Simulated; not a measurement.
# How long does PBE0 take for PdAg3?

PdAg3 has 4 atoms, and is taken here with a charge of +1 and with spin multiplicity 3, which need not be its ground state. A run at the PBE0-D4/def2-TZVP level (160 basis functions) needed 16 s, on 4 threads of an Arm Neoverse V2. Every run below took under a minute.

Neighbour distances: Ag–Ag 2.68 Å, Pd–Ag 2.63 to 2.64 Å. Single points, run with an electronic-structure code. Settings: def2-TZVP (160 functions); unrestricted; no search from other starts; core potential. Each one ran with 4 threads of an Arm Neoverse V2.

| Method | Energy (hartree) | Wall time | Notes |
| --- | --- | --- | --- |
| PBE-D4 | −568.74769 | 11 s | started from an earlier run |
| r²SCAN-D4 | −568.87660 | 15 s | started from an earlier run |
| PBE0-D4 | −568.65868 | 16 s |  |

No ratio to PBE-D4 is drawn for r²SCAN-D4 or PBE0-D4, because of different settings or a start from an earlier run.

The PBE0-D4 run was launched with `dft run in.yaml --threads 4 --pin off --events-out ev --progress --plain --max-ram 3916MiB`.

Times are wall-clock times, each measured once on a host shared with other jobs, which makes it rough. The times of the program are those of a development build of December 2026. The results hold for the settings shown, and need not be converged.
